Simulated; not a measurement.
# How long does MP2 take for C3H7B?

C3H7B has 11 atoms, and is taken here as neutral and with spin multiplicity 3, which need not be its ground state. A run at the MP2/def2-SVP level (91 basis functions) needed 3.8 s, on 2 threads of an Arm Neoverse V1.

Neighbour distances: C–C 1.58 Å, B–C 1.55 to 1.87 Å, C–H 1.09 Å, B–H 1.20 Å. Single points with forces, computed with an electronic-structure code. Settings: unrestricted. Each run used 2 threads of an Arm Neoverse V1.
- B2PLYP (x2c-TZVPPall, 222 functions; 4 frozen orbitals; density fitting): 31 s; energy −143.10163 hartree
- MP2 (def2-SVP, 91 functions; 4 frozen orbitals): 3.8 s; energy −142.50415 hartree, correlation energy −0.49415 hartree

No ratio is drawn from the two times, since the runs differ in settings.

The MP2/def2-SVP run was launched with `dft run in.yaml --threads 2 --pin off --events-out ev --progress --plain --max-ram 4352MiB`.

Each time is the wall time of a single run on a host shared with other jobs, which makes it rough. The times of the program are those of a development build of December 2026. Unless noted, its times include a search for a lower state from other starts. The results hold for the settings shown, and need not be converged.
